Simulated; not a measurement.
# The cost of calculations on C2H5F2InO

C2H5F2InO (SMILES [CH3][In]([F])[O]CF) has 11 atoms, and is taken here as neutral and with spin multiplicity 1. A run at the r²SCAN-D4/def2-SVP level (121 basis functions) took 3.3 s, on 2 threads of an Arm Neoverse V2. Every run below took under ten seconds.

Neighbour distances include: In–F 1.96 Å, In–O 2.05 Å, In–C 2.22 Å, C–F 1.43 Å. Single points, computed with an electronic-structure code. Each one ran with 2 threads of an Arm Neoverse V2.

| Method | Basis | Energy (hartree) | HOMO–LUMO gap (eV) | Wall time | Notes |
| --- | --- | --- | --- | --- | --- |
| r²SCAN-D4 | def2-SVP (121 functions) | −543.92252 | 4.29 | 3.3 s | no search from other starts; core potential |
| HF | STO-3G (57 functions) | −6030.54778 | – | 0.78 s |  |

No ratio is drawn from the two times, since the runs differ in settings.

The r²SCAN-D4/def2-SVP run was launched with `dft run input.yaml --threads 2 --pin off --max-ram 5220MiB --events-out events.jsonl --progress --plain --runs-dir runs`.

Times are wall-clock times, each measured once on a host shared with other jobs, which makes it rough. The program was a development build of December 2026, and later builds may differ in speed. Unless noted, its times include a search for a lower state from other starts. The results hold for the settings shown, and need not be converged.
